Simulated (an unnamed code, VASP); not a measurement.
# NaLiCO3 at 2 levels of theory: results, times and hardware

The system is a crystal of composition NaLiCO3. A run at the r²SCAN level (18 atoms, 5×5×10 k mesh) finished in 59 min in VASP, with 1 MPI rank on an AMD EPYC 9R14 (Zen 4).

Starting cell: 18 atoms, space group P-6m2, edges of 8.220, 8.220 and 3.270 Å, angles of 90°, 90° and 120°, 10.63 Å³ per atom. Relaxation of the atoms, computed with the unnamed code. Further output: populations and field gradients. Settings: plane waves to 420 eV with PAW; a 5×5×10 k mesh; no spin polarisation; PBE. Result: no gap.

Cell: 18 atoms, space group P-6m2, edges of 8.220, 8.220 and 3.270 Å, angles of 90°, 90° and 120°, 10.63 Å³ per atom. Single point with forces, stress and field gradients, computed with VASP 6.6.1. Settings: plane waves to 720 eV with PAW (C, Li_sv, Na_pv, O); a 5×5×10 k mesh; no spin polarisation. r²SCAN took 59 min with 1 MPI rank on an AMD EPYC 9R14 (Zen 4). Result: no gap, pressure 29.4 GPa, largest force 0.224 eV/Å.

The time of r²SCAN includes a first step with PBE, which took 12 min.

Each step of the r²SCAN run was launched with `mpirun -np 1 vasp_std > vasp.out`.

Each time is the wall time of a single run on a host shared with other jobs, which makes it rough. The unnamed code was a development build of December 2026. The results hold for the settings shown, and need not be converged.
